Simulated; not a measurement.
Si2NHCl: results and run times by method

Si2NHCl (SMILES [SiH-2][N+]#[Si]Cl) has 5 atoms, and is taken here with a charge of −1 and with spin multiplicity 3, which need not be its ground state. A run at the PBE0/def2-TZVPD level (178 basis functions) took 30 s, on 1 thread of an Arm Neoverse N1.

Neighbour distances: Si–Cl 2.31 Å, Si–N 1.65 to 1.68 Å, Si–H 1.57 Å. Single point, run with an electronic-structure code. Settings: def2-TZVPD (178 functions); unrestricted. PBE0 took 30 s on 1 thread of an Arm Neoverse N1. Result: energy −1094.15775 hartree.

Another geometry was used too. Neighbour distances: Si–Cl 2.28 Å, Si–N 1.65 to 1.68 Å, Si–H 1.57 Å. Single point, run with an electronic-structure code. Settings: def2-SVPD (103 functions); unrestricted; no search from other starts. r²SCAN-D4 took 12 s on 1 thread of an Arm Neoverse N1. Result: energy −1094.09716 hartree.

The highest filled level lies above zero in at least one run, where the extra charge is then held only by the finite basis.

The PBE0/def2-TZVPD run was launched with:
    dft run input.yaml --threads 1 --pin off --max-ram 2610MiB --events-out events.jsonl --progress --plain --runs-dir runs

Each time is the wall time of a single run on a host shared with other jobs, which makes it rough. The times of the program are those of a development build of December 2026. Unless noted, its times include a search for a lower state from other starts. The results hold for the settings shown, and need not be converged.
